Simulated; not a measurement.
# What PBE0 and CCSD(T) cost for KSiNH3F

KSiNH3F has 7 atoms, and is taken here as neutral and with spin multiplicity 1. A run at the CCSD(T)/def2-TZVP level (150 basis functions) took 43 s, on 2 threads of an Intel Xeon at 2.5 GHz (Skylake/Cascade Lake). Every run below took under a minute.

Neighbour distances include: K–Si 3.11 Å, K–F 2.40 Å, K–N 2.64 Å, Si–F 1.75 Å. Single points, run with an electronic-structure code. Each one ran with 2 threads of an Intel Xeon at 2.5 GHz (Skylake/Cascade Lake).

| Method | Basis | Energy (hartree) | Correlation energy (hartree) | HOMO–LUMO gap (eV) | Dipole (D) | Wall time | Notes |
| --- | --- | --- | --- | --- | --- | --- | --- |
| PBE0 | def2-TZVPD (183 functions) | −1045.53283 | – | 3.32 | 8.86 | 10 s | also forces |
| CCSD(T) | def2-TZVP (150 functions) | −1044.69159 | −0.80949 | – | – | 43 s | 12 frozen orbitals |

No ratio is drawn from the two times, since the runs differ in settings.

The CCSD(T)/def2-TZVP run was launched with `dft run input.yaml --threads 2 --pin off --max-ram 4350MiB --events-out events.jsonl --progress --plain --runs-dir runs`.

Each time is the wall time of a single run on a shared host, where other jobs can slow it. The times of the program are those of a development build of December 2026. Unless noted, its times include a search for a lower state from other starts. The results hold for the settings shown, and need not be converged.
